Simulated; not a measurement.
# The cost of calculations on GeSiH5TeF

GeSiH5TeF (SMILES [F][Ge-]([SiH3])[TeH2+]) has 9 atoms, and is taken here as neutral and with spin multiplicity 1. A run at the r²SCAN-D4/def2-SVP level (115 basis functions) took 1.4 s, on 2 threads of an Intel Xeon 6975P-C (Granite Rapids). Every run below took under ten seconds.

Neighbour distances include: Ge–Te 2.76 Å, Ge–Si 2.46 Å, Ge–F 1.88 Å, Te–H 1.62 to 1.65 Å. Single points, computed with an electronic-structure code. Each one ran with 2 threads of an Intel Xeon 6975P-C (Granite Rapids).
- r²SCAN-D4 (def2-SVP, 115 functions; no search from other starts; core potential): 1.4 s; energy −2736.95341 hartree, HOMO–LUMO gap 2.96 eV
- HF (STO-3G, 64 functions): 0.50 s; energy −8985.36555 hartree

No ratio is drawn from the two times, since the runs differ in settings.

The r²SCAN-D4/def2-SVP run was launched with `dft run input.yaml --threads 2 --pin off --max-ram 4350MiB --events-out events.jsonl --progress --plain --runs-dir runs`.

Times are wall-clock times, each measured once on a shared host, where other jobs can slow it. The program was a development build of December 2026, and later builds may differ in speed. Unless noted, its times include a search for a lower state from other starts. The results hold for the settings shown, and need not be converged.
